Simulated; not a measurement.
# The cost of calculations on C3H5B

C3H5B has 9 atoms, and is taken here as neutral and with spin multiplicity 1. A run at the CCSD(T)/def2-TZVPP level (194 basis functions) took 37 s, on 2 threads of an Arm Neoverse V2. Every run below took under a minute.

Neighbour distances: C–C 1.31 Å, B–C 1.36 to 1.53 Å, C–H 1.09 to 1.10 Å. Single points, computed with an electronic-structure code. Settings: def2-TZVPP (194 functions). Each run used 2 threads of an Arm Neoverse V2.

| Method | Energy (hartree) | Correlation energy (hartree) | HOMO–LUMO gap (eV) | Wall time | Notes |
| --- | --- | --- | --- | --- | --- |
| PBE-D4 | −141.94022 | – | – | 1.4 s |  |
| r²SCAN-D4 | −142.04837 | – | – | 2.9 s |  |
| B3LYP-D4 | −142.16325 | – | – | 1.9 s |  |
| PBE0-D4 | −141.95729 | – | 3.76 | 1.9 s |  |
| ωB97M-V | −142.06533 | – | – | 6.0 s |  |
| CCSD(T) | −141.80299 | −0.63984 | – | 37 s | 4 frozen orbitals |

On like hardware and at like settings, r²SCAN-D4 took about 2.0 times as long as PBE-D4, ωB97M-V about 4.1 times and CCSD(T) about 26 times.

The CCSD(T) run was launched with `dft run in.yaml --threads 2 --pin off --events-out ev --progress --plain --max-ram 4352MiB`.

Times are wall-clock times, each measured once on a host shared with other jobs, which makes it rough. The program was a development build of December 2026, and later builds may differ in speed. Unless noted, its times include a search for a lower state from other starts. The results hold for the settings shown, and need not be converged.
